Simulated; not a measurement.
# Timings for CH3GeSi: HF and r²SCAN

CH3GeSi (SMILES [SiH][CH]=[GeH+]) has 6 atoms, and is taken here with a charge of +1 and with spin multiplicity 1. A run at the r²SCAN-D4/def2-SVP level (79 basis functions) needed 1.1 s, on 2 threads of an Arm Neoverse V2.

Neighbour distances include: Ge–C 2.09 Å, Si–C 1.74 Å, Ge–H 1.63 Å, Si–H 1.46 Å. Single points, run with an electronic-structure code. Hardware for each run: 2 threads of an Arm Neoverse V2.

| Method | Basis | Energy (hartree) | Wall time | Notes |
| --- | --- | --- | --- | --- |
| r²SCAN-D4 | def2-SVP (79 functions) | −2405.54537 | 1.1 s | no search from other starts |
| HF | STO-3G (35 functions) | −2376.11986 | 0.16 s |  |

No cost ratio is given, since the runs differ in settings.

The r²SCAN-D4/def2-SVP run was launched with `dft run input.yaml --threads 2 --pin off --max-ram 4350MiB --events-out events.jsonl --progress --plain --runs-dir runs`.

Each time is the wall time of a single run on a shared host, where other jobs can slow it. The program was a development build of December 2026, and later builds may differ in speed. Unless noted, its times include a search for a lower state from other starts. Results belong to these settings; their convergence is not shown here.
